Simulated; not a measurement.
# The cost of calculations on AlSiH2F2

AlSiH2F2 has 6 atoms, and is taken here with a charge of +1 and with spin multiplicity 1. A run at the CCSD(T)/def2-TZVPP level (174 basis functions) took 30 s, on 2 threads of an Arm Neoverse V2. Every run below took under a minute.

Neighbour distances: Si–F 1.57 to 1.70 Å, Al–F 2.04 Å, Si–H 1.47 Å. Single points, computed with an electronic-structure code. Settings: def2-TZVPP (174 functions). Hardware for each run: 2 threads of an Arm Neoverse V2.
- PBE-D4: 1.6 s; energy −732.30075 hartree
- r²SCAN-D4: 3.3 s; energy −732.63471 hartree
- B3LYP-D4: 2.2 s; energy −732.83440 hartree
- PBE0-D4: 2.2 s; energy −732.34957 hartree, HOMO–LUMO gap 6.61 eV
- ωB97M-V: 7.5 s; energy −732.70537 hartree
- CCSD(T) (12 frozen orbitals): 30 s; energy −731.60384 hartree, correlation energy −0.70078 hartree

At the same numerical settings on the same kind of machine, r²SCAN-D4 took about 2.0 times as long as PBE-D4, ωB97M-V about 4.6 times and CCSD(T) about 18 times.

The CCSD(T) run was launched with `dft run in.yaml --threads 2 --pin off --events-out ev --progress --plain --max-ram 4352MiB`.

Times are wall-clock times, each measured once on a host shared with other jobs, which makes it rough. The times of the program are those of a development build of December 2026. Unless noted, its times include a search for a lower state from other starts. The results hold for the settings shown, and need not be converged.
